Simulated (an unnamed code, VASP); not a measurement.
# Timings for KBH4: PBE, r²SCAN and more

The system is a crystal of composition KBH4.

Cell: 12 atoms, space group P4_2/nmc, edges of 4.684, 4.684 and 6.571 Å, angles of 90°, 12.01 Å³ per atom. Single points with forces and stress, computed with VASP 6.6.1. Settings: plane waves to 520 eV with PAW (B, H, K_sv); a 6×6×4 k mesh; no spin polarisation.
- PBE: 2.2 min with 1 MPI rank on an Intel Xeon Platinum 8259CL (Cascade Lake); gap 6.10 eV, pressure 0.6 GPa, largest force 0.013 eV/Å
- revPBE (also field gradients): 2.4 min with 1 MPI rank on an Intel Xeon Platinum 8559C (Emerald Rapids); gap 6.35 eV, pressure 1.9 GPa, largest force 0.009 eV/Å

No ratio is drawn from the two times, since the runs differ in hardware and settings.

The cell is the same as above. Single point with forces, stress, populations and field gradients, computed with the unnamed code. Settings: plane waves to 500 eV with PAW; a 6×6×4 k mesh; no spin polarisation. r²SCAN result: gap 6.53 eV, pressure −0.4 GPa, largest force 0.087 eV/Å.

The r²SCAN run was launched with `dft run input.yaml --threads 1 --pin off --max-ram 2560MiB --backend cpu --events-out ev --progress --plain --runs-dir out`.

Each time is the wall time of a single run on a host shared with other jobs, which makes it rough. Gaps are read on the k mesh, which can miss the band edges. The results hold for the settings shown, and need not be converged.
